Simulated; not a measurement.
# How long does CCSD(T) take for CH2In2O?

CH2In2O has 6 atoms, and is taken here as neutral and with spin multiplicity 1. A run at the CCSD(T)/def2-SVP level (90 basis functions) finished in 8.7 s, on 1 thread of an Intel Xeon 6975P-C (Granite Rapids). Every run below took under ten seconds.

Neighbour distances include: In–O 2.45 Å, In–C 2.51 Å, C–O 1.24 Å, In–H 2.07 to 2.15 Å. Single points, run with an electronic-structure code. Settings: core potential. Each one ran with 1 thread of an Intel Xeon 6975P-C (Granite Rapids).

| Method | Basis | Energy (hartree) | Correlation energy (hartree) | Wall time | Notes |
| --- | --- | --- | --- | --- | --- |
| MP2 | def2-TZVPP (190 functions) | −493.28233 | −0.93500 | 8.4 s | 10 frozen orbitals |
| CCSD(T) | def2-SVP (90 functions) | −492.71228 | −0.51046 | 8.7 s | 10 frozen orbitals |

No cost ratio is given, since the runs differ in settings.

The CCSD(T)/def2-SVP run was launched with `dft run input.yaml --threads 1 --pin off --max-ram 2610MiB --events-out events.jsonl --progress --plain --runs-dir runs`.

Times are wall-clock times, each measured once on a host shared with other jobs, which makes it rough. The program was a development build of December 2026, and later builds may differ in speed. Unless noted, its times include a search for a lower state from other starts. Results belong to these settings; their convergence is not shown here.
